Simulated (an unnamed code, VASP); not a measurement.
# Timings for K2SrS2: PBEsol and r²SCAN

The system is a crystal of composition K2SrS2. A relaxation of cell and atoms at the r²SCAN+rVV10 level (5 atoms, 6×6×4 k mesh) needed 40 s in the unnamed code, on 2 threads of an Arm Neoverse V2.

Starting cell: 5 atoms, space group P-3m1, edges of 4.638, 4.638 and 7.867 Å, angles of 90°, 90° and 120°, 29.32 Å³ per atom. Relaxation of cell and atoms, run with the unnamed code. Further output: fields on a grid. Settings: plane waves to 500 eV with PAW; a 6×6×4 k mesh; no spin polarisation. r²SCAN+rVV10 took 40 s on 2 threads of an Arm Neoverse V2. Result: relaxed volume 29.68 Å³/atom, gap 3.00 eV.

The cell is the same as at the start above. Single point with forces and stress, computed with VASP 6.6.1. Settings: plane waves to 500 eV with PAW (K_sv, S, Sr_sv); a 6×6×4 k mesh; no spin polarisation; PBEsol. Result: gap 2.58 eV, pressure 0.1 GPa, largest force 0.006 eV/Å.

The r²SCAN+rVV10 run was launched with `dft run input.yaml --threads 2 --pin off --max-ram 2211MiB --backend cpu --events-out ev --progress --plain --runs-dir out`.

Times are wall-clock times, each measured once on a shared host, where other jobs can slow it. The times of the unnamed code are those of a development build of December 2026. Gaps are read on the k mesh, which can miss the band edges. The results hold for the settings shown, and need not be converged.
